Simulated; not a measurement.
# C4H3BF2: results and run times by method

C4H3BF2 (SMILES FB1C=CC(F)=C1) has 10 atoms, and is taken here as neutral and with spin multiplicity 1. A run at the CCSD(T)/def2-SVP level (113 basis functions) took 20 s, on 2 threads of an Arm Neoverse V2.

Neighbour distances include: C–F 1.33 Å, B–F 1.32 Å, C–C 1.35 to 1.50 Å, B–C 1.56 to 1.60 Å. Single points, run with an electronic-structure code. Hardware for each run: 2 threads of an Arm Neoverse V2.

| Method | Basis | Energy (hartree) | Correlation energy (hartree) | Wall time | Notes |
| --- | --- | --- | --- | --- | --- |
| MP2 | def2-TZVPP (259 functions) | −378.14978 | −1.19660 | 9.0 s | 7 frozen orbitals |
| CCSD(T) | def2-SVP (113 functions) | −377.52402 | −1.01819 | 20 s | 7 frozen orbitals |

No ratio is drawn from the two times, since the runs differ in settings.

Another geometry was used too. Neighbour distances include: C–F 1.34 Å, B–F 1.31 Å, C–C 1.33 to 1.48 Å, B–C 1.57 to 1.59 Å. Single point, computed with an electronic-structure code. Settings: def2-SVP (113 functions); no search from other starts. r²SCAN-D4 took 2.3 s on 2 threads of an Arm Neoverse V2. Result: energy −378.29884 hartree, HOMO–LUMO gap 2.47 eV.

The CCSD(T)/def2-SVP run was launched with `dft run input.yaml --threads 2 --pin off --max-ram 5220MiB --events-out events.jsonl --progress --plain --runs-dir runs`.

Each time is the wall time of a single run on a shared host, where other jobs can slow it. The program was a development build of December 2026, and later builds may differ in speed. Unless noted, its times include a search for a lower state from other starts. The results hold for the settings shown, and need not be converged.
